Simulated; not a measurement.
# What HF and r²SCAN cost for C6H9Br

C6H9Br (SMILES BrC1CCC12CC2) has 16 atoms, and is taken here as neutral and with spin multiplicity 1. A run at the r²SCAN-D4/def2-SVP level (161 basis functions) took 2.7 s, on 4 threads of an Arm Neoverse V1. Every run below took under ten seconds.

Neighbour distances: C–Br 1.96 Å, C–C 1.49 to 1.54 Å, C–H 1.08 to 1.09 Å. Single points, run with an electronic-structure code. Each run used 4 threads of an Arm Neoverse V1.
- r²SCAN-D4 (def2-SVP, 161 functions; no search from other starts): 2.7 s; energy −2807.52585 hartree
- HF (STO-3G, 57 functions): 0.26 s; energy −2774.31053 hartree

No ratio is drawn from the two times, since the runs differ in settings.

The r²SCAN-D4/def2-SVP run was launched with `dft run input.yaml --threads 4 --pin off --max-ram 7830MiB --events-out events.jsonl --progress --plain --runs-dir runs`.

Times are wall-clock times, each measured once on a host shared with other jobs, which makes it rough. The program was a development build of December 2026, and later builds may differ in speed. Unless noted, its times include a search for a lower state from other starts. The results hold for the settings shown, and need not be converged.
